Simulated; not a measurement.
Timings for Si2OClF: r²SCAN and PBE0

Si2OClF has 5 atoms, and is taken here as neutral and with spin multiplicity 3, which need not be its ground state. A run at the PBE0/def2-TZVPD level (212 basis functions) finished in 47 s, on 1 thread of an AMD EPYC (Zen 3). Every run below took under a minute.

Neighbour distances: Si–Cl 2.12 Å, Si–F 1.64 Å, Si–O 1.67 Å. Single point, run with an electronic-structure code. Settings: def2-TZVPD (212 functions); unrestricted. PBE0 took 47 s on 1 thread of an AMD EPYC (Zen 3). Result: energy −1213.84884 hartree.

Another geometry was used too. Neighbour distances: Si–Cl 2.07 Å, Si–F 1.64 Å, Si–O 1.62 Å. Single point, computed with an electronic-structure code. Settings: def2-SVP (82 functions); unrestricted; no search from other starts. r²SCAN-D4 took 10 s on 1 thread of an AMD EPYC (Zen 3). Result: energy −1213.66708 hartree.

The PBE0/def2-TZVPD run was launched with:
    dft run input.yaml --threads 1 --pin off --max-ram 2610MiB --events-out events.jsonl --progress --plain --runs-dir runs

Each time is the wall time of a single run on a host shared with other jobs, which makes it rough. The times of the program are those of a development build of December 2026. Unless noted, its times include a search for a lower state from other starts. The results hold for the settings shown, and need not be converged.
